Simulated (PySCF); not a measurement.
Timings for EuH2O2: TPSS and CAM-B3LYP

EuH2O2 has 5 atoms, and is taken here with a charge of +1 and with spin multiplicity 1. A run at the CAM-B3LYP level (71 basis functions) needed 3.3 s in PySCF, on 2 threads of an Arm Neoverse V1, building on an earlier run. Every run below took under ten seconds.

Neighbour distances: Eu–O 1.99 Å, O–H 0.96 Å. Single points with forces, run with PySCF 2.14.0. Settings: Eu lcecp-1-SVP with ECP52, O def2-SVP, H def2-SVP (71 functions); density fitting; 6 f electrons in the core, outside the multiplicity; started from an earlier run. Each one ran with 2 threads of an Arm Neoverse V1.

Method     Energy (hartree)  HOMO–LUMO gap (eV)  Wall time
TPSS       −186.76091        4.64                4.0 s
CAM-B3LYP  −186.65351        8.77                3.3 s

No cost ratio is given, because of a start from an earlier run.

The CAM-B3LYP run was launched with:
    OMP_NUM_THREADS=2 python run.py

Each time is the wall time of a single run on a host shared with other jobs, which makes it rough. The results hold for the settings shown, and need not be converged.
